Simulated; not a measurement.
# C2H7GaS: results and run times by method

C2H7GaS has 11 atoms, and is taken here as neutral and with spin multiplicity 3, which need not be its ground state. A run at the RPA@HF/cc-pVTZ-DK level (235 basis functions) took 46 s, on 4 threads of an Intel Xeon Platinum 8488C (Sapphire Rapids). Every run below took under a minute.

Neighbour distances include: Ga–S 2.54 Å, Ga–C 1.98 Å, C–S 1.80 to 1.83 Å, Ga–H 1.56 to 1.57 Å. Single point, run with an electronic-structure code. Settings: cc-pVTZ-DK (235 functions); unrestricted. RPA@HF (16 frozen orbitals) took 46 s on 4 threads of an Intel Xeon Platinum 8488C (Sapphire Rapids). Result: energy −2421.35696 hartree, correlation energy −0.85086 hartree.

Another geometry was used too. Neighbour distances include: Ga–S 2.50 Å, Ga–C 1.92 Å, C–S 1.71 to 1.86 Å, Ga–H 1.51 to 1.61 Å. The geometry need not be a minimum. Single point with forces, run with an electronic-structure code. Settings: 6-31G* (92 functions); unrestricted. r²SCAN0 took 6.0 s on 4 threads of an Intel Xeon Platinum 8488C (Sapphire Rapids). Result: energy −2402.84127 hartree, dipole 7.42 D.

The RPA@HF/cc-pVTZ-DK run was launched with `dft run in.yaml --threads 4 --pin off --events-out ev --progress --plain --max-ram 10444MiB`.

Each time is the wall time of a single run on a host shared with other jobs, which makes it rough. The program was a development build of December 2026, and later builds may differ in speed. Unless noted, its times include a search for a lower state from other starts. Results belong to these settings; their convergence is not shown here.
